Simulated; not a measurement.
SiNHO at 11 levels of theory: results, times and hardware

SiNHO has 4 atoms, and is taken here with a charge of +1 and with spin multiplicity 2. A run at the CCSD(T)/def2-QZVPP level (214 basis functions) needed 6.4 min, on 4 threads of an Arm Neoverse V2. Every run below took under ten minutes.

Neighbour distances: Si–O 1.51 Å, Si–N 1.56 Å, N–H 1.00 Å. Single points, run with an electronic-structure code. Settings: unrestricted.

Method    Basis                       Energy (hartree)  Correlation energy (hartree)  Wall time  Hardware                                            Notes
PBE       cc-pVDZ (51 functions)      −419.35642        –                             3.2 s      1 thread, Arm Neoverse V1
revPBE    cc-pVDZ (51 functions)      −419.54856        –                             3.2 s      1 thread, Arm Neoverse V1
r²SCAN    cc-pVDZ (51 functions)      −419.54848        –                             7.5 s      1 thread, Arm Neoverse V1
HF        cc-pVDZ (51 functions)      −418.42152        –                             3.2 s      1 thread, Arm Neoverse V1
B3LYP     cc-pVDZ (51 functions)      −419.65125        –                             2.6 s      1 thread, Arm Neoverse V1
PBE0      cc-pVDZ (51 functions)      −419.36620        –                             3.3 s      1 thread, Arm Neoverse V1
ωB97M-V   cc-pVDZ (51 functions)      −419.57941        –                             16 s       1 thread, Arm Neoverse V1
B2PLYP    cc-pVDZ (51 functions)      −419.40518        –                             5.0 s      1 thread, Arm Neoverse V1                           7 frozen orbitals
RPA@PBE   cc-pVDZ (51 functions)      −419.02747        −0.66399                      4.3 s      1 thread, Arm Neoverse V1                           7 frozen orbitals
CCSD(T)   cc-pVDZ (51 functions)      −418.85727        −0.43576                      22 s       1 thread, Arm Neoverse V1                           7 frozen orbitals
CCSD(T)   def2-TZVPP (118 functions)  −419.03239        −0.53199                      36 s       1 × NVIDIA H100 + 2 threads, AMD EPYC 7R13 (Zen 3)  7 frozen orbitals
CCSD(T)   def2-QZVPP (214 functions)  −419.08256        −0.56717                      6.4 min    4 threads, Arm Neoverse V2                          7 frozen orbitals
CCSDT(Q)  cc-pVDZ (51 functions)      −418.86255        −0.44103                      4.7 min    1 thread, Arm Neoverse V1                           7 frozen orbitals

No ratio to PBE/cc-pVDZ is drawn for the higher levels, because of different hardware or settings or searches for a lower state. CCSDT(Q)/cc-pVDZ lies 5.28 millihartree below CCSD(T)/cc-pVDZ. The T1 diagnostic reaches 0.049, so coupled cluster is less dependable here than usual.

The CCSD(T)/def2-QZVPP run was launched with:
    dft run in.yaml --threads 4 --pin off --events-out ev --progress --plain --max-ram 9574MiB

Each time is the wall time of a single run on a host shared with other jobs, which makes it rough. Other jobs may have used the GPU too. The times of the program are those of a development build of December 2026. Unless noted, its times include a search for a lower state from other starts. The results hold for the settings shown, and need not be converged.
